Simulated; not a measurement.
# Lu2ScN3 at 2 levels of theory: results, times and hardware

The system is a crystal of composition Lu2ScN3. A run at the r²SCAN level (6 atoms, 10×10×10 k mesh) needed 27 s, on 2 threads of an Arm Neoverse V2.

Cell: 6 atoms, space group I4/mmm, edges of 7.360 Å, angles of 154.1°, 154.1° and 37°, 12.68 Å³ per atom. Single points with forces, stress and bands on a path, run with an electronic-structure code. Settings: a 10×10×10 k mesh; no spin polarisation. Hardware for each run: 2 threads of an Arm Neoverse V2.
- PBE (plane waves to 420 eV with PAW): 13 s; no gap, pressure 2.5 GPa, largest force 0.012 eV/Å
- r²SCAN (plane waves to 500 eV with PAW): 27 s; gap 0.15 eV, pressure 0.0 GPa, largest force 0.001 eV/Å

No ratio is drawn from the two times, since the runs differ in settings.

The r²SCAN run was launched with `dft run input.yaml --threads 2 --pin off --max-ram 3686MiB --backend cpu --events-out ev --progress --plain --runs-dir out`.

Times are wall-clock times, each measured once on a host shared with other jobs, which makes it rough. The times of the program are those of a development build of December 2026. Gaps are read on the k mesh, which can miss the band edges. Results belong to these settings; their convergence is not shown here.
